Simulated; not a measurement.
# Timings for Si9C9H2O2: r²SCAN and HSE06

The system is a slab of composition Si9C9H2O2. A run at the HSE06 level (22 atoms, 4×4×1 k mesh) finished in 1.8 min, on 7 threads of an Arm Neoverse V2.

Cell: 22 atoms, edges of 3.081, 3.081 and 36.252 Å, angles of 90°, 90° and 120°. Single points with forces, populations and analysis of states, computed with an electronic-structure code. Settings: a 4×4×1 k mesh; no spin polarisation. Hardware for each run: 7 threads of an Arm Neoverse V2.

| Method | Basis | Gap (eV) | Largest force (eV/Å) | Wall time |
| --- | --- | --- | --- | --- |
| r²SCAN | PAW, 500 eV | 0.54 | 0.682 | 11 s |
| HSE06 | PAW, 420 eV | 1.22 | 0.751 | 1.8 min |

No ratio is drawn from the two times, since the runs differ in settings. The forces show that the atoms are well away from equilibrium.

Each time is the wall time of a single run on a host shared with other jobs, which makes it rough. The times of the program are those of a development build of December 2026. Gaps lie between the cell's highest filled and lowest empty level on the k mesh. The results hold for the settings shown, and need not be converged.
